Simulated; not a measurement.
# Timings for HfSn2: PBE and r²SCAN

The system is a crystal of composition HfSn2. A relaxation of cell and atoms at the r²SCAN level (9 atoms, 12×12×6 k mesh) finished in 5.0 min, on 4 threads of an Intel Xeon at 2.7 GHz.

Starting cell: 9 atoms, space group P6_222, edges of 5.499, 5.499 and 7.643 Å, angles of 90°, 90° and 120°, 22.24 Å³ per atom. Relaxations of cell and atoms, computed with an electronic-structure code. Settings: a 12×12×6 k mesh; no spin polarisation.
- PBE (plane waves to 420 eV with PAW): 13 min on 1 thread of an Intel Xeon Platinum 8488C (Sapphire Rapids); relaxed volume 22.74 Å³/atom, no gap
- r²SCAN (plane waves to 500 eV with PAW): 5.0 min on 4 threads of an Intel Xeon at 2.7 GHz; relaxed volume 22.27 Å³/atom, no gap

No cost ratio is given, since the runs differ in hardware and settings.

The r²SCAN run was launched with `dft run input.yaml --threads 4 --pin off --max-ram 8192MiB --backend cpu --events-out ev --progress --plain --runs-dir out`.

Times are wall-clock times, each measured once on a shared host, where other jobs can slow it. The program was a development build of December 2026, and later builds may differ in speed. The results hold for the settings shown, and need not be converged.
